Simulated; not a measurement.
# How long does r²SCAN take for BaSr7Sn8O24?

The system is a periodic cell of composition BaSr7Sn8O24. A run at the r²SCAN level (40 atoms, 1×1×1 shifted k mesh) needed 16 s, on 7 threads of an Arm Neoverse V2.

Starting cell: 40 atoms, edges of 8.132 Å, angles of 90°, 13.44 Å³ per atom. Relaxation of the atoms and part of the cell, run with an electronic-structure code. Further output: populations. Settings: plane waves to 420 eV with PAW; a 1×1×1 shifted k mesh; no spin polarisation; symmetry off. PBEsol took 45 s on 7 threads of an Arm Neoverse V2. Result: relaxed volume 13.34 Å³/atom, gap 2.99 eV.

Another cell: 40 atoms, edges of 8.111 Å, angles of 90°, 13.34 Å³ per atom. Single point with forces, populations and analysis of states, computed with an electronic-structure code. Settings: plane waves to 500 eV with PAW; a 1×1×1 shifted k mesh; no spin polarisation; symmetry off. r²SCAN took 16 s on 7 threads of an Arm Neoverse V2. Result: gap 3.68 eV, largest force 0.145 eV/Å.

The r²SCAN run was launched with `dft run in.yaml --threads 7 --pin off --max-ram 13300MiB --runs-dir r --events-out ev --progress --plain`.

Times are wall-clock times, each measured once on a host shared with other jobs, which makes it rough. The times of the program are those of a development build of December 2026. Gaps are read on the k mesh, which can miss the band edges. The 1×1×1 mesh is coarse, and a denser one would cost more. Results belong to these settings; their convergence is not shown here.
